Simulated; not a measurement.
# Timings for GaNH3: PBE, CCSDT(Q) and more

GaNH3 has 5 atoms, and is taken here with a charge of +1 and with spin multiplicity 3, which need not be its ground state. A run at the CCSDT(Q)/cc-pVDZ level (56 basis functions) finished in 30 s, on 1 thread of an Arm Neoverse V1.

Neighbour distances: Ga–N 1.79 Å, Ga–H 1.56 Å, N–H 1.01 Å. Single points, run with an electronic-structure code. Settings: unrestricted.

| Method | Basis | Energy (hartree) | Correlation energy (hartree) | Wall time | Hardware | Notes |
| --- | --- | --- | --- | --- | --- | --- |
| PBE | cc-pVDZ (56 functions) | −1980.58221 | – | 6.0 s | 1 thread, Arm Neoverse V1 |  |
| r²SCAN | cc-pVDZ (56 functions) | −1980.90799 | – | 15 s | 1 thread, Arm Neoverse V1 |  |
| HF | cc-pVDZ (56 functions) | −1979.06456 | – | 0.81 s | 1 thread, Arm Neoverse V1 |  |
| B3LYP | cc-pVDZ (56 functions) | −1980.99953 | – | 4.7 s | 1 thread, Arm Neoverse V1 |  |
| HSE06 | cc-pVDZ (56 functions) | −1980.62610 | – | 5.5 s | 1 thread, Arm Neoverse V1 |  |
| ωB97M-V | cc-pVDZ (56 functions) | −1980.81189 | – | 10 s | 1 thread, Arm Neoverse V1 |  |
| B2PLYP | cc-pVDZ (56 functions) | −1980.47248 | – | 5.5 s | 1 thread, Arm Neoverse V1 | 15 frozen orbitals |
| RPA@PBE | cc-pVDZ (56 functions) | −1979.36122 | −0.35187 | 8.0 s | 1 thread, Arm Neoverse V1 | 15 frozen orbitals |
| CCSD(T) | cc-pVDZ (56 functions) | −1979.26081 | −0.19625 | 3.2 s | 1 thread, Arm Neoverse V1 | 15 frozen orbitals |
| CCSD(T) | cc-pVTZ (115 functions) | −1979.39367 | −0.23950 | 11 s | 1 × NVIDIA H100 + 2 threads, AMD EPYC 7R13 (Zen 3) | 15 frozen orbitals; also forces |
| CCSDT(Q) | cc-pVDZ (56 functions) | −1979.26189 | −0.19732 | 30 s | 1 thread, Arm Neoverse V1 | 15 frozen orbitals |

No ratio to PBE/cc-pVDZ is drawn for the higher levels, because of different hardware or settings or searches for a lower state. CCSDT(Q)/cc-pVDZ lies 1.08 millihartree below CCSD(T)/cc-pVDZ.

The CCSDT(Q)/cc-pVDZ run was launched with `dft run in.yaml --threads 1 --pin off --events-out ev --progress --plain --max-ram 2393MiB`.

Times are wall-clock times, each measured once on a host shared with other jobs, which makes it rough. Other jobs may have used the GPU too. The times of the program are those of a development build of December 2026. Unless noted, its times include a search for a lower state from other starts. Results belong to these settings; their convergence is not shown here.
